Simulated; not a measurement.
The cost of calculations on CHOS2

CHOS2 has 5 atoms, and is taken here with a charge of −1 and with spin multiplicity 1. A run at the CCSD(T)/def2-TZVPPD level (196 basis functions) finished in 66 s, on 2 threads of an Arm Neoverse V2.

Neighbour distances: S–O 2.09 Å, C–S 1.54 to 1.61 Å, O–H 0.96 Å. Single points, run with an electronic-structure code. Settings: def2-TZVPPD (196 functions). Each run used 2 threads of an Arm Neoverse V2.

Method     Energy (hartree)  Correlation energy (hartree)  HOMO–LUMO gap (eV)  Wall time  Notes
PBE-D4     −909.96217        –                             –                   2.1 s
r²SCAN-D4  −910.29908        –                             –                   4.9 s
B3LYP-D4   −910.44918        –                             –                   3.2 s
PBE0-D4    −909.99973        –                             4.16                3.0 s
ωB97M-V    −910.31887        –                             –                   11 s
CCSD(T)    −909.24304        −0.84953                      –                   66 s       12 frozen orbitals

With matching settings and hardware, r²SCAN-D4 took about 2.3 times as long as PBE-D4, ωB97M-V about 5.2 times and CCSD(T) about 31 times.

The CCSD(T) run was launched with:
    dft run in.yaml --threads 2 --pin off --events-out ev --progress --plain --max-ram 4352MiB

Times are wall-clock times, each measured once on a shared host, where other jobs can slow it. The program was a development build of December 2026, and later builds may differ in speed. Unless noted, its times include a search for a lower state from other starts. The results hold for the settings shown, and need not be converged.
